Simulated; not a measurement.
# AlBO: results and run times by method

AlBO has 3 atoms, and is taken here as neutral and with spin multiplicity 1. A run at the CCSD(T)/def2-QZVPP level (184 basis functions) finished in 12 s, on 1 thread of an Arm Neoverse V2. Every run below took under a minute.

Neighbour distances: Al–O 1.76 Å, B–O 1.28 Å. Single points, run with an electronic-structure code.

| Method | Basis | Energy (hartree) | Correlation energy (hartree) | HOMO–LUMO gap (eV) | Dipole (D) | Wall time | Hardware | Notes |
| --- | --- | --- | --- | --- | --- | --- | --- | --- |
| PBE | cc-pVDZ (46 functions) | −342.25754 | – | 2.30 | – | 0.61 s | 1 thread, AMD EPYC 7R13 (Zen 3) |  |
| r²SCAN | cc-pVDZ (46 functions) | −342.42784 | – | – | 3.83 | 1.1 s | 1 thread, AMD EPYC 7R13 (Zen 3) | also forces |
| HF | cc-pVDZ (46 functions) | −341.50576 | – | – | – | 0.85 s | 1 thread, AMD EPYC 7R13 (Zen 3) | unrestricted |
| B3LYP | cc-pVDZ (46 functions) | −342.54404 | – | – | – | 0.61 s | 1 thread, AMD EPYC 7R13 (Zen 3) |  |
| HSE06 | cc-pVDZ (46 functions) | −342.27243 | – | – | – | 0.64 s | 1 thread, AMD EPYC 7R13 (Zen 3) |  |
| ωB97M-V | cc-pVDZ (46 functions) | −342.49114 | – | 8.28 | 3.99 | 2.0 s | 1 thread, AMD EPYC 7R13 (Zen 3) | also forces |
| B2PLYP | cc-pVDZ (46 functions) | −342.31605 | – | – | – | 0.70 s | 1 thread, AMD EPYC 7R13 (Zen 3) | 7 frozen orbitals |
| RPA@PBE | cc-pVDZ (46 functions) | −341.95248 | −0.46889 | – | – | 0.76 s | 1 thread, AMD EPYC 7R13 (Zen 3) | 7 frozen orbitals |
| CCSD(T) | cc-pVDZ (46 functions) | −341.82359 | −0.31783 | – | – | 1.3 s | 1 thread, AMD EPYC 7R13 (Zen 3) | 7 frozen orbitals; also forces |
| CCSD(T) | def2-QZVPP (184 functions) | −341.97517 | −0.41173 | – | – | 12 s | 1 thread, Arm Neoverse V2 | 7 frozen orbitals |
| BCCD(T) | cc-pVDZ (46 functions) | −341.82381 | −0.31805 | – | – | 0.64 s | 1 thread, AMD EPYC 7R13 (Zen 3) | 7 frozen orbitals |
| CCSDT(Q) | cc-pVDZ (46 functions) | −341.82516 | −0.31939 | – | – | 6.5 s | 1 thread, AMD EPYC 7R13 (Zen 3) | 7 frozen orbitals |
| CCSDTQ | cc-pVDZ (46 functions) | −341.82508 | −0.31932 | – | – | 18 s | 1 × NVIDIA H100 + 2 threads, AMD EPYC 7R13 (Zen 3) | 7 frozen orbitals |

On like hardware and at like settings, ωB97M-V/cc-pVDZ took about 1.7 times as long as r²SCAN/cc-pVDZ. No ratio to r²SCAN/cc-pVDZ is drawn for the other higher levels, because of different hardware or settings or possibly different loads on the hosts. CCSDTQ/cc-pVDZ lies 1.49 millihartree below CCSD(T)/cc-pVDZ.

The CCSD(T)/def2-QZVPP run was launched with `dft run in.yaml --threads 1 --pin off --events-out ev --progress --plain --max-ram 2393MiB`.

Times are wall-clock times, each measured once on a shared host, where other jobs can slow it. Other jobs may have used the GPU too. The times of the program are those of a development build of December 2026. Unless noted, its times include a search for a lower state from other starts. Results belong to these settings; their convergence is not shown here.
